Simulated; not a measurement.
# The cost of calculations on C5H3ClN2O

C5H3ClN2O (SMILES O=Cc1ncncc1Cl) has 12 atoms, and is taken here as neutral and with spin multiplicity 1. A run at the r²SCAN-D4/def2-SVP level (145 basis functions) finished in 15 s, on 2 threads of an AMD EPYC (Zen 3). Every run below took under a minute.

Neighbour distances include: C–Cl 1.71 Å, C–O 1.20 Å, C–N 1.31 to 1.33 Å, C–C 1.40 to 1.48 Å. Single points, computed with an electronic-structure code. Hardware for each run: 2 threads of an AMD EPYC (Zen 3).

| Method | Basis | Energy (hartree) | HOMO–LUMO gap (eV) | Wall time | Notes |
| --- | --- | --- | --- | --- | --- |
| r²SCAN-D4 | def2-SVP (145 functions) | −836.58139 | 2.67 | 15 s | no search from other starts |
| HF | STO-3G (52 functions) | −824.59961 | – | 2.9 s |  |

No ratio is drawn from the two times, since the runs differ in settings.

The r²SCAN-D4/def2-SVP run was launched with `dft run input.yaml --threads 2 --pin off --max-ram 5220MiB --events-out events.jsonl --progress --plain --runs-dir runs`.

Each time is the wall time of a single run on a host shared with other jobs, which makes it rough. The times of the program are those of a development build of December 2026. Unless noted, its times include a search for a lower state from other starts. Results belong to these settings; their convergence is not shown here.
